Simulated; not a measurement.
# The cost of calculations on AlSiAsH2

AlSiAsH2 has 5 atoms, and is taken here as neutral and with spin multiplicity 1. A run at the r²SCAN-D4/def2-SVP level (78 basis functions) finished in 1.2 s, on 1 thread of an Intel Xeon 6975P-C (Granite Rapids). Every run below took under ten seconds.

Neighbour distances include: Si–As 2.73 Å, Al–As 2.37 Å, Al–Si 2.41 Å, As–H 1.55 Å. Single points, computed with an electronic-structure code. Each run used 1 thread of an Intel Xeon 6975P-C (Granite Rapids).

| Method | Basis | Energy (hartree) | HOMO–LUMO gap (eV) | Wall time | Notes |
| --- | --- | --- | --- | --- | --- |
| r²SCAN-D4 | def2-SVP (78 functions) | −2768.42076 | 0.58 | 1.2 s | no search from other starts |
| HF | STO-3G (38 functions) | −2734.93341 | – | 0.20 s |  |

No ratio is drawn from the two times, since the runs differ in settings.

The r²SCAN-D4/def2-SVP run was launched with `dft run input.yaml --threads 1 --pin off --max-ram 2610MiB --events-out events.jsonl --progress --plain --runs-dir runs`.

Times are wall-clock times, each measured once on a shared host, where other jobs can slow it. The program was a development build of December 2026, and later builds may differ in speed. Unless noted, its times include a search for a lower state from other starts. Results belong to these settings; their convergence is not shown here.
